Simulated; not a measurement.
# How long does MP2 take for CuP3H9?

CuP3H9 has 13 atoms, and is taken here with a charge of +1 and with spin multiplicity 3, which need not be its ground state. A run at the MP2/def2-TZVP level (210 basis functions) took 2.7 min, on 4 threads of an Arm Neoverse N1.

Neighbour distances: Cu–P 2.31 to 2.32 Å, P–H 1.42 Å. Single points, run with an electronic-structure code. Settings: def2-TZVP (210 functions); unrestricted. Each run used 4 threads of an Arm Neoverse N1.
- PBE-D4 (no search from other starts; started from an earlier run): 20 s; energy −2668.95895 hartree
- r²SCAN-D4 (no search from other starts; started from an earlier run): 46 s; energy −2669.59464 hartree
- PBE0-D4 (no search from other starts): 50 s; energy −2669.04251 hartree
- MP2 (20 frozen orbitals; also forces): 2.7 min; energy −2667.18917 hartree, correlation energy −1.05565 hartree

No ratio to PBE-D4 is drawn for r²SCAN-D4, PBE0-D4 or MP2, because of different settings or a start from an earlier run.

The MP2 run was launched with `dft run in.yaml --threads 4 --pin off --events-out ev --progress --plain --max-ram 8704MiB`.

Each time is the wall time of a single run on a shared host, where other jobs can slow it. The times of the program are those of a development build of December 2026. Unless noted, its times include a search for a lower state from other starts. Results belong to these settings; their convergence is not shown here.
